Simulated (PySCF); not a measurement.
Timings for C8H14O2: revPBE and PBE0

C8H14O2 (SMILES CC(C)C1CCOC(=O)C1) has 24 atoms, and is taken here as neutral and with spin multiplicity 1. An NMR calculation at the PBE0/pcSseg-1 level (240 basis functions) took 57 s in PySCF, on 1 thread of an AMD EPYC 7B13 (Zen 3). Every run below took under a minute.

Neighbour distances: C–O 1.20 to 1.42 Å, C–C 1.51 to 1.54 Å, C–H 1.09 to 1.10 Å. NMR calculations, run with PySCF 2.14.0 (with in-house routines). Settings: pcSseg-1 (240 functions); density fitting. Each one ran with 1 thread of an AMD EPYC 7B13 (Zen 3).

Method  Mean C shielding (ppm)  Mean H shielding (ppm)  HOMO–LUMO gap (eV)  Wall time  Notes
revPBE  128.3                   29.78                   5.43                44 s       continuum solvent, water
PBE0    132.9                   29.77                   8.11                57 s       continuum solvent, methanol

No cost ratio is given, since the runs differ in settings.

Each time is the wall time of a single run on a shared host, where other jobs can slow it. Results belong to these settings; their convergence is not shown here.
